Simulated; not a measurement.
# Si26C27: results and run times by method

The system is a supercell of composition Si26C27. A run at the HSE06 level (53 atoms, 1×1×1 shifted k mesh) finished in 28 s, on one NVIDIA H100 GPU and 4 threads of an AMD EPYC 7R13 (Zen 3), building on an earlier run. Every run below took under a minute.

Cell: 53 atoms, edges of 9.291 Å, angles of 60°, 10.70 Å³ per atom. Single points with forces, run with an electronic-structure code. Settings: spin-polarised; total moment held. Each run used one NVIDIA H100 GPU and 4 threads of an AMD EPYC 7R13 (Zen 3).

| Method | Basis | k mesh | Gap (eV) | Largest force (eV/Å) | Net moment (μB) | Wall time | Notes |
| --- | --- | --- | --- | --- | --- | --- | --- |
| PBE | PAW (an earlier set), 420 eV | 2×2×2 shifted | none | 0.000 | 2.00 | 5.8 s | started from an earlier run; also populations, field gradients and analysis of states |
| r²SCAN | PAW (an earlier set), 500 eV | 2×2×2 shifted | 0.22 | 0.363 | 2.00 | 4.3 s |  |
| HSE06 | PAW (an earlier set), 420 eV | 1×1×1 shifted | – | 0.606 | – | 28 s | started from an earlier run; also populations, field gradients and analysis of states |

No ratio to PBE is drawn for r²SCAN or HSE06, since the runs differ in settings. At one k point in this cell, the results of HSE06 may be off.

Times are wall-clock times, each measured once on a shared host, where other jobs can slow it. Other jobs may have used the GPU too. The times of the program are those of a development build of December 2026. With spin, its times can include a search for a lower state. Gaps lie between the cell's highest filled and lowest empty level on the k mesh. The 1×1×1 mesh is coarse, and a denser one would cost more. Results belong to these settings; their convergence is not shown here.
